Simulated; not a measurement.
# Hg3AlSe4 at 2 levels of theory: results, times and hardware

The system is a crystal of composition Hg3AlSe4. A run at the r²SCAN level (8 atoms, 6×6×6 k mesh) finished in 4.5 min, on 1 thread of an AMD EPYC 9R14 (Zen 4). Every run below took under five minutes.

Cell: 8 atoms, space group P-43m, edges of 6.790 Å, angles of 90°, 39.13 Å³ per atom. Single points with forces and stress, run with an electronic-structure code. Settings: no spin polarisation. Hardware for each run: 1 thread of an AMD EPYC 9R14 (Zen 4).

| Method | Basis | k mesh | Gap (eV) | Pressure (GPa) | Largest force (eV/Å) | Wall time | Notes |
| --- | --- | --- | --- | --- | --- | --- | --- |
| PBE | PAW, 420 eV | 4×4×4 | none | 0.0 | 0.002 | 8.2 s |  |
| r²SCAN | PAW, 500 eV | 6×6×6 | none | −1.0 | 0.206 | 4.5 min | also bands on a path, DOS, Bader charges, populations and fields on a grid |

No cost ratio is given, since the runs differ in settings.

The r²SCAN run was launched with `dft run input.yaml --threads 1 --pin off --max-ram 2560MiB --backend cpu --events-out ev --progress --plain --runs-dir out`.

Each time is the wall time of a single run on a shared host, where other jobs can slow it. The times of the program are those of a development build of December 2026. The results hold for the settings shown, and need not be converged.
